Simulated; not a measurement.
How long does CCSD(T) take for C6Nb?

C6Nb has 7 atoms, and is taken here as neutral and with spin multiplicity 4, which need not be its ground state. A run at the CCSD(T)/def2-SVP level (115 basis functions) took 70 s, on 4 threads of an Arm Neoverse V2, building on an earlier run.

Neighbour distances: Nb–C 1.98 to 2.86 Å, C–C 1.29 to 1.34 Å. Single points, run with an electronic-structure code. Settings: unrestricted; no search from other starts; core potential; started from an earlier run. Hardware for each run: 4 threads of an Arm Neoverse V2.

Method     Basis                      Energy (hartree)  Correlation energy (hartree)  Wall time  Notes
PBE-D4     def2-TZVP (226 functions)  −285.11849        –                             4.7 s
r²SCAN-D4  def2-TZVP (226 functions)  −285.26111        –                             10 s
HF         def2-TZVP (226 functions)  −283.36516        –                             14 s
PBE0-D4    def2-TZVP (226 functions)  −285.05791        –                             8.0 s
PBE-QIDH   def2-TZVP (226 functions)  −284.89981        –                             21 s       6 frozen orbitals
MP2        def2-TZVP (226 functions)  −284.40283        −1.03767                      13 s       6 frozen orbitals
CCSD(T)    def2-SVP (115 functions)   −284.07950        −0.98364                      70 s       6 frozen orbitals

No ratio to PBE-D4/def2-TZVP is drawn for the higher levels, because of different settings or a start from an earlier run. ⟨S²⟩ of the unrestricted determinant reaches 6.08, against 3.75 for a pure spin state. The T1 diagnostic reaches 0.079, so coupled cluster is less dependable here than usual.

The CCSD(T)/def2-SVP run was launched with:
    dft run in.yaml --threads 4 --pin off --events-out ev --progress --plain --max-ram 4787MiB

Each time is the wall time of a single run on a shared host, where other jobs can slow it. The times of the program are those of a development build of December 2026. The results hold for the settings shown, and need not be converged.
